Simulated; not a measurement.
# How long does CCSD(T) take for ZnSi2H6O?

ZnSi2H6O (SMILES O[SiH2][SiH2][ZnH]) has 10 atoms, and is taken here as neutral and with spin multiplicity 1. A run at the CCSD(T)/def2-TZVPP level (263 basis functions) finished in 3.2 min, on 4 threads of an Arm Neoverse V1.

Neighbour distances include: Zn–Si 2.38 Å, Si–Si 2.35 Å, Si–O 1.66 Å, Zn–H 1.56 Å. Single points, computed with an electronic-structure code. Hardware for each run: 4 threads of an Arm Neoverse V1.

| Method | Basis | Energy (hartree) | Correlation energy (hartree) | HOMO–LUMO gap (eV) | Dipole (D) | Wall time | Notes |
| --- | --- | --- | --- | --- | --- | --- | --- |
| BLYP-D4 | def2-TZVPP (263 functions) | −2437.36804 | – | 3.98 | – | 3.0 s |  |
| revPBE-D4 | def2-TZVPP (263 functions) | −2437.04879 | – | 4.08 | – | 3.3 s |  |
| B97M-V | def2-TZVPP (263 functions) | −2436.76952 | – | 4.35 | – | 13 s |  |
| r²SCAN-D4 | def2-TZVPP (263 functions) | −2437.18910 | – | 4.52 | 1.33 | 6.0 s | also forces |
| HSE06-D4 | def2-TZVPP (263 functions) | −2436.70321 | – | 5.01 | – | 6.0 s |  |
| PBE0-D4 | def2-TZVPP (263 functions) | −2436.72245 | – | 5.75 | – | 7.0 s |  |
| ωB97X-V | def2-TZVPP (263 functions) | −2437.00621 | – | 9.68 | – | 12 s |  |
| B2PLYP | def2-TZVPP (263 functions) | −2436.71572 | – | – | – | 9.0 s | 20 frozen orbitals |
| MP2 | def2-QZVPP (477 functions) | −2435.24715 | −1.07951 | – | – | 29 s | 20 frozen orbitals |
| RPA@PBE | def2-TZVPP (263 functions) | −2435.54168 | −1.52099 | – | – | 10 s | 20 frozen orbitals |
| CCSD(T) | def2-TZVPP (263 functions) | −2435.14138 | −1.03657 | – | – | 3.2 min | 20 frozen orbitals |

With matching settings and hardware, B2PLYP/def2-TZVPP took about 3.1 times as long as BLYP-D4/def2-TZVPP, RPA@PBE/def2-TZVPP about 3.4 times and CCSD(T)/def2-TZVPP about 65 times. No ratio to BLYP-D4/def2-TZVPP is drawn for r²SCAN-D4/def2-TZVPP or MP2/def2-QZVPP, since the runs differ in settings.

The CCSD(T)/def2-TZVPP run was launched with `dft run in.yaml --threads 4 --pin off --events-out ev --progress --plain --max-ram 10444MiB`.

Times are wall-clock times, each measured once on a shared host, where other jobs can slow it. The times of the program are those of a development build of December 2026. Unless noted, its times include a search for a lower state from other starts. Results belong to these settings; their convergence is not shown here.
